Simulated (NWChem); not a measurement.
# ZnBNH5F at 2 levels of theory: results, times and hardware

ZnBNH5F has 9 atoms, and is taken here as neutral and with spin multiplicity 1. A run at the B3LYP-D3(BJ)/6-31G* level needed 17 s in NWChem, on 1 thread of an Intel Xeon Platinum 8488C (Sapphire Rapids).

Neighbour distances include: B–F 1.34 Å, B–N 1.39 Å, Zn–H 1.54 Å, N–H 1.00 to 1.01 Å. No bond of normal length joins ZnH2 and BNH3F, which come within 2.32 Å. Single point, computed with NWChem 7.3.0. Settings: 6-31G*. B3LYP-D3(BJ) took 17 s on 1 thread of an Intel Xeon Platinum 8488C (Sapphire Rapids). Result: energy −1961.60927 hartree.

Another geometry was used too. Neighbour distances include: B–F 1.34 Å, B–N 1.39 Å, Zn–H 1.54 Å, N–H 1.00 to 1.01 Å. No bond of normal length joins BNH3F and ZnH2, which come within 2.69 Å. Single point, run with NWChem 7.3.0. Settings: 6-31G*. ωB97X-D3 took 47 s on 1 thread of an Intel Xeon Platinum 8488C (Sapphire Rapids). Result: energy −1961.56174 hartree.

The B3LYP-D3(BJ) run was launched with `nwchem sp.nw > sp.out`.

Times are wall-clock times, each measured once on a shared host, where other jobs can slow it. Results belong to these settings; their convergence is not shown here.
